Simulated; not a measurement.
# CH6Ga at 2 levels of theory: results, times and hardware

CH6Ga has 8 atoms, and is taken here as neutral and with spin multiplicity 2. A geometry optimisation at the B3LYP/def2-SVP level (76 basis functions) needed 25 s, on 2 threads of an Arm Neoverse V1.

Neighbour distances at the start: Ga–H 1.57 to 1.58 Å, C–H 1.09 Å. No bond of normal length joins GaH3 and CH3, which come within 2.32 Å. Geometry optimisation, run with an electronic-structure code. Settings: def2-SVP (76 functions); unrestricted. B3LYP took 25 s on 2 threads of an Arm Neoverse V1. Result: energy −1966.23544 hartree, dipole 0.06 D.

Neighbour distances at the start: Ga–H 1.58 to 1.59 Å, C–H 1.10 Å. No bond of normal length joins GaH3 and CH3, which come within 2.31 Å. Geometry optimisation, computed with an electronic-structure code. Settings: def2-SVP (76 functions); unrestricted. PBE took 11 s on 2 threads of an Arm Neoverse V1. Result: energy −1965.80640 hartree, dipole 0.13 D.

The B3LYP run was launched with `dft run input.yaml --threads 2 --pin off --max-ram 3072MiB --backend cpu --events-out ev --progress --plain --runs-dir out`.

Each time is the wall time of a single run on a host shared with other jobs, which makes it rough. The times of the program are those of a development build of December 2026. Unless noted, its times include a search for a lower state from other starts. Results belong to these settings; their convergence is not shown here.
